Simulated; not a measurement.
# Timings for CH7MoN3: PBE, PBE0 and more

CH7MoN3 has 12 atoms, and is taken here with a charge of +1 and with spin multiplicity 2. A run at the PBE0-D4/def2-TZVP level (206 basis functions) needed 8.0 s, on 4 threads of an Arm Neoverse V2.

Neighbour distances: Mo–N 1.96 Å, Mo–C 1.73 Å, N–H 1.02 to 1.03 Å, C–H 1.10 Å. Single points, run with an electronic-structure code. Settings: def2-TZVP (206 functions); unrestricted; no search from other starts; core potential. Each one ran with 4 threads of an Arm Neoverse V2.

| Method | Energy (hartree) | Wall time | Notes |
| --- | --- | --- | --- |
| PBE-D4 | −274.41706 | 4.1 s | started from an earlier run |
| BHLYP-D4 | −274.33585 | 15 s | started from an earlier run |
| PBE0-D4 | −274.35159 | 8.0 s |  |

No ratio to PBE-D4 is drawn for BHLYP-D4 or PBE0-D4, because of different settings or a start from an earlier run.

The PBE0-D4 run was launched with `dft run in.yaml --threads 4 --pin off --events-out ev --progress --plain --max-ram 4787MiB`.

Times are wall-clock times, each measured once on a host shared with other jobs, which makes it rough. The program was a development build of December 2026, and later builds may differ in speed. The results hold for the settings shown, and need not be converged.
